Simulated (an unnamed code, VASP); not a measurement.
# The cost of calculations on GaSb

The system is a crystal of composition GaSb. A run at the HSE06 level (2 atoms, 6×6×6 k mesh) finished in 34 s in the unnamed code, on 2 threads of an Arm Neoverse V1.

Cell: 2 atoms, space group Fm-3m, edges of 4.063 Å, angles of 60°, 23.72 Å³ per atom. Single points with forces and stress, run with the unnamed code. Settings: no spin polarisation.

| Method | Basis | k mesh | Gap (eV) | Pressure (GPa) | Wall time | Hardware | Notes |
| --- | --- | --- | --- | --- | --- | --- | --- |
| PBE | PAW, 420 eV | 6×6×6 | none | 1.8 | 0.78 s | 4 threads, Arm Neoverse N1 |  |
| r²SCAN | PAW, 500 eV | 8×8×8 | none | 0.0 | 4.3 s | 2 threads, Arm Neoverse V1 | also bands on a path and fields on a grid |
| HSE06 | PAW, 420 eV | 6×6×6 | none | −0.4 | 34 s | 2 threads, Arm Neoverse V1 | also fields on a grid |

No ratio to PBE is drawn for r²SCAN or HSE06, since the runs differ in hardware and settings.

Starting cell: 2 atoms, space group Fm-3m, edges of 3.849 Å, angles of 60°, 20.16 Å³ per atom. Relaxations of cell and atoms, run with VASP 6.6.1. Settings: plane waves to 600 eV with PAW (Ga_d, Sb); no spin polarisation. Hardware for each run: 1 MPI rank on an Intel Xeon Platinum 8259CL (Cascade Lake).

| Method | k mesh | Relaxed volume (Å³/atom) | Gap (eV) |
| --- | --- | --- | --- |
| PBEsol | 13×13×13 | 23.14 | none |
| r²SCAN | 12×12×12 | 23.64 | none |

The HSE06 run was launched with `dft run input.yaml --threads 2 --pin off --max-ram 2211MiB --backend cpu --events-out ev --progress --plain --runs-dir out`.

Each time is the wall time of a single run on a host shared with other jobs, which makes it rough. The times of the unnamed code are those of a development build of December 2026. Results belong to these settings; their convergence is not shown here.
